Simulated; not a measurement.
# The cost of calculations on Co4N

The system is a crystal of composition Co4N. A run at the r²SCAN level (5 atoms, 10×10×10 k mesh) needed 36 s, on 1 thread of an Intel Xeon 6985P-C (Granite Rapids). Every run below took under five minutes.

Cell: 5 atoms, space group Pm-3m, edges of 3.710 Å, angles of 90°, 10.21 Å³ per atom. Single points with forces and stress, computed with an electronic-structure code. Settings: spin-polarised.

| Method | Basis | k mesh | Gap (eV) | Pressure (GPa) | Net moment (μB) | Wall time | Hardware | Notes |
| --- | --- | --- | --- | --- | --- | --- | --- | --- |
| PBE | PAW, 420 eV | 10×10×10 | none | 87.3 | 16.00 | 29 s | 1 thread, Arm Neoverse V1 | total moment held |
| PBEsol | PAW, 420 eV | 16×16×16 | none | −7.5 | 6.28 | 2.0 min | 1 thread, Intel Xeon at 2.7 GHz | also populations |
| r²SCAN | PAW, 500 eV | 10×10×10 | none | −1.0 | 6.76 | 36 s | 1 thread, Intel Xeon 6985P-C (Granite Rapids) | also populations |

No ratio to PBE is drawn for r²SCAN, since the runs differ in hardware and settings.

The r²SCAN run was launched with `dft run input.yaml --threads 1 --pin off --max-ram 2560MiB --backend cpu --events-out ev --progress --plain --runs-dir out`.

Each time is the wall time of a single run on a shared host, where other jobs can slow it. The program was a development build of December 2026, and later builds may differ in speed. With spin, its times can include a search for a lower state. Some runs may not have reached the lowest state. The results hold for the settings shown, and need not be converged.
